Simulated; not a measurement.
# In3P3: results and run times by method

In3P3 has 6 atoms, and is taken here as neutral and with spin multiplicity 1. A run at the B3LYP-D4/def2-TZVPD level (297 basis functions) finished in 16 s, on 4 threads of an Arm Neoverse V1, building on an earlier run.

Neighbour distances: In–In 3.18 Å, In–P 2.77 to 3.03 Å, P–P 2.22 to 2.25 Å. Single points, run with an electronic-structure code. Settings: def2-TZVPD (297 functions); no search from other starts; core potential. Hardware for each run: 4 threads of an Arm Neoverse V1.
- PBE-D4 (started from an earlier run): 7.5 s; energy −1594.23871 hartree, HOMO–LUMO gap 1.01 eV
- B3LYP-D4 (started from an earlier run): 16 s; energy −1594.92901 hartree, HOMO–LUMO gap 1.98 eV
- PBE0-D4: 15 s; energy −1594.29449 hartree, HOMO–LUMO gap 2.29 eV

No ratio to PBE-D4 is drawn for B3LYP-D4 or PBE0-D4, because of different settings or a start from an earlier run.

The B3LYP-D4 run was launched with `dft run in.yaml --threads 4 --pin off --events-out ev --progress --plain --max-ram 4787MiB`.

Times are wall-clock times, each measured once on a host shared with other jobs, which makes it rough. The times of the program are those of a development build of December 2026. Results belong to these settings; their convergence is not shown here.
